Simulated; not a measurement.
# What r²SCAN and CCSD(T) cost for CH4ClF3GeSi

CH4ClF3GeSi (SMILES F[C](F)(F)[GeH]([SiH3])[Cl]) has 11 atoms, and is taken here as neutral and with spin multiplicity 1. A run at the CCSD(T)/def2-SVP level (144 basis functions) finished in 54 s, on 2 threads of an Arm Neoverse V2.

Neighbour distances include: Ge–Cl 2.16 Å, Ge–Si 2.38 Å, Ge–C 2.00 Å, C–F 1.33 to 1.34 Å. Single points, run with an electronic-structure code. Hardware for each run: 2 threads of an Arm Neoverse V2.
- MP2 (def2-TZVPP, 312 functions; 23 frozen orbitals): 13 s; energy −3163.99746 hartree, correlation energy −1.46569 hartree
- CCSD(T) (def2-SVP, 144 functions; 23 frozen orbitals): 54 s; energy −3162.79213 hartree, correlation energy −1.20828 hartree

No ratio is drawn from the two times, since the runs differ in settings.

Another geometry was used too. Neighbour distances include: Ge–Cl 2.12 Å, Ge–Si 2.39 Å, Ge–C 2.04 Å, C–F 1.34 to 1.35 Å. Single point, run with an electronic-structure code. Settings: def2-SVP (144 functions); no search from other starts. r²SCAN-D4 took 3.9 s on 2 threads of an Arm Neoverse V2. Result: energy −3165.81462 hartree, HOMO–LUMO gap 5.93 eV.

The CCSD(T)/def2-SVP run was launched with `dft run input.yaml --threads 2 --pin off --max-ram 5220MiB --events-out events.jsonl --progress --plain --runs-dir runs`.

Times are wall-clock times, each measured once on a shared host, where other jobs can slow it. The times of the program are those of a development build of December 2026. Unless noted, its times include a search for a lower state from other starts. The results hold for the settings shown, and need not be converged.
